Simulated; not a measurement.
# The cost of calculations on C4H4Cl2O

C4H4Cl2O (SMILES C=C(Cl)OC=CCl) has 11 atoms, and is taken here as neutral and with spin multiplicity 1. A run at the r²SCAN-D4/def2-SVP level (126 basis functions) took 2.7 s, on 2 threads of an Intel Xeon at 2.7 GHz. Every run below took under ten seconds.

Neighbour distances: C–Cl 1.72 to 1.74 Å, C–O 1.34 to 1.36 Å, C–C 1.33 Å, C–H 1.07 to 1.08 Å. Single points, run with an electronic-structure code. Each one ran with 2 threads of an Intel Xeon at 2.7 GHz.

| Method | Basis | Energy (hartree) | Wall time | Notes |
| --- | --- | --- | --- | --- |
| r²SCAN-D4 | def2-SVP (126 functions) | −1149.74517 | 2.7 s | no search from other starts |
| HF | STO-3G (47 functions) | −1134.85135 | 0.43 s |  |

No cost ratio is given, since the runs differ in settings.

The r²SCAN-D4/def2-SVP run was launched with `dft run input.yaml --threads 2 --pin off --max-ram 4350MiB --events-out events.jsonl --progress --plain --runs-dir runs`.

Each time is the wall time of a single run on a host shared with other jobs, which makes it rough. The times of the program are those of a development build of December 2026. Unless noted, its times include a search for a lower state from other starts. Results belong to these settings; their convergence is not shown here.
